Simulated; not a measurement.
# Timings for CH2CuLiOSi: r²SCAN and PBE0

CH2CuLiOSi (SMILES [Li][O][Si](=C)[Cu]) has 7 atoms, and is taken here as neutral and with spin multiplicity 3, which need not be its ground state. A run at the PBE0/def2-TZVPD level (203 basis functions) finished in 2.8 min, on 1 thread of an Intel Xeon at 2.5 GHz (Skylake/Cascade Lake).

Neighbour distances include: Cu–Si 2.23 Å, Si–O 1.62 Å, Si–C 1.72 Å, Li–O 1.61 Å. Single point, run with an electronic-structure code. Settings: def2-TZVPD (203 functions); unrestricted. PBE0 took 2.8 min on 1 thread of an Intel Xeon at 2.5 GHz (Skylake/Cascade Lake). Result: energy −2051.58779 hartree.

Another geometry was used too. Neighbour distances include: Cu–Si 2.23 Å, Si–O 1.62 Å, Si–C 1.77 Å, Li–O 1.59 Å. Single point, run with an electronic-structure code. Settings: def2-SVP (96 functions); unrestricted; no search from other starts. r²SCAN-D4 took 31 s on 1 thread of an Intel Xeon at 2.5 GHz (Skylake/Cascade Lake). Result: energy −2051.51377 hartree.

The PBE0/def2-TZVPD run was launched with `dft run input.yaml --threads 1 --pin off --max-ram 2610MiB --events-out events.jsonl --progress --plain --runs-dir runs`.

Times are wall-clock times, each measured once on a host shared with other jobs, which makes it rough. The program was a development build of December 2026, and later builds may differ in speed. Unless noted, its times include a search for a lower state from other starts. Results belong to these settings; their convergence is not shown here.
